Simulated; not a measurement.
# The cost of calculations on C3H5F3Si

C3H5F3Si (SMILES F[SiH]1CCC1(F)F) has 12 atoms, and is taken here as neutral and with spin multiplicity 1. A run at the CCSD(T)/def2-SVP level (127 basis functions) finished in 18 s, on 2 threads of an Intel Xeon. Every run below took under a minute.

Neighbour distances include: Si–F 1.63 Å, Si–C 1.89 to 1.93 Å, C–F 1.36 to 1.37 Å, C–C 1.55 to 1.56 Å. Single points, run with an electronic-structure code. Hardware for each run: 2 threads of an Intel Xeon.

| Method | Basis | Energy (hartree) | Correlation energy (hartree) | Wall time | Notes |
| --- | --- | --- | --- | --- | --- |
| MP2 | def2-TZVPP (298 functions) | −705.35025 | −1.35797 | 12 s | 11 frozen orbitals |
| CCSD(T) | def2-SVP (127 functions) | −704.49826 | −1.12390 | 18 s | 11 frozen orbitals |

No cost ratio is given, since the runs differ in settings.

Another geometry was used too. Neighbour distances include: Si–F 1.61 Å, Si–C 1.91 to 1.95 Å, C–F 1.37 Å, C–C 1.54 to 1.55 Å. Single point, run with an electronic-structure code. Settings: def2-SVP (127 functions); no search from other starts. r²SCAN-D4 took 2.2 s on 2 threads of an Intel Xeon. Result: energy −705.74816 hartree.

The CCSD(T)/def2-SVP run was launched with `dft run input.yaml --threads 2 --pin off --max-ram 4350MiB --events-out events.jsonl --progress --plain --runs-dir runs`.

Each time is the wall time of a single run on a host shared with other jobs, which makes it rough. The times of the program are those of a development build of December 2026. Unless noted, its times include a search for a lower state from other starts. The results hold for the settings shown, and need not be converged.
